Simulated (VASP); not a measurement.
# The cost of calculations on Na3Lu

The system is a crystal of composition Na3Lu. A run at the r²SCAN level (4 atoms, 8×8×8 k mesh) took 5.3 min in VASP, with 1 MPI rank on an Intel Xeon. Every run below took under ten minutes.

Cell: 4 atoms, space group Pm-3m, edges of 5.094 Å, angles of 90°, 33.04 Å³ per atom. Single point with fields on a grid, computed with VASP 6.6.1. Settings: plane waves to 520 eV with PAW (Lu, Na_pv); a 5×5×5 k mesh; no spin polarisation. PBEsol took 25 s with 1 MPI rank on an AMD EPYC 9R45 (Zen 5). Result: no gap, pressure 0.0 GPa.

Another cell: 4 atoms, space group Pm-3m, edges of 4.495 Å, angles of 90°, 22.70 Å³ per atom. Single point with fields on a grid, computed with VASP 6.6.1. Settings: plane waves to 660 eV with PAW (Lu, Na_pv); an 8×8×8 k mesh; no spin polarisation. r²SCAN took 5.3 min with 1 MPI rank on an Intel Xeon. Result: no gap, pressure 11.8 GPa.

The time of r²SCAN includes a first step with PBE, which took 83 s.

Each step of the r²SCAN run was launched with `mpirun -np 1 vasp_std > vasp.out`.

Each time is the wall time of a single run on a shared host, where other jobs can slow it. Results belong to these settings; their convergence is not shown here.
